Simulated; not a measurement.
# How long does HSE06 take for B15As16H?

The system is a supercell of composition B15As16H. A run at the HSE06 level (32 atoms, 1×1×1 shifted k mesh) finished in 48 s, on 8 threads of an Arm Neoverse V2, building on an earlier run. Every run below took under a minute.

Cell: 32 atoms, edges of 8.330 Å, angles of 109.5°, 13.90 Å³ per atom. Single points with forces, computed with an electronic-structure code. Settings: a 1×1×1 shifted k mesh; no spin polarisation. Hardware for each run: 8 threads of an Arm Neoverse V2.
- PBE (plane waves to 550 eV with PAW (an earlier set)): 5.0 s; gap 0.02 eV, largest force 0.011 eV/Å
- r²SCAN (plane waves to 500 eV with PAW (an earlier set)): 6.2 s; gap 0.03 eV, largest force 0.358 eV/Å
- HSE06 (plane waves to 420 eV with PAW (an earlier set); started from an earlier run; also populations and analysis of states): 48 s; largest force 0.278 eV/Å

No ratio to PBE is drawn for r²SCAN or HSE06, since the runs differ in settings. At one k point in this cell, the results of HSE06 may be off.

The HSE06 run was launched with `dft run input.yaml --threads 8 --pin off --max-ram 18841MiB --backend cpu --events-out ev --progress --plain --runs-dir out`.

Times are wall-clock times, each measured once on a shared host, where other jobs can slow it. The program was a development build of December 2026, and later builds may differ in speed. Gaps lie between the cell's highest filled and lowest empty level on the k mesh. The 1×1×1 mesh is coarse, and a denser one would cost more. The results hold for the settings shown, and need not be converged.
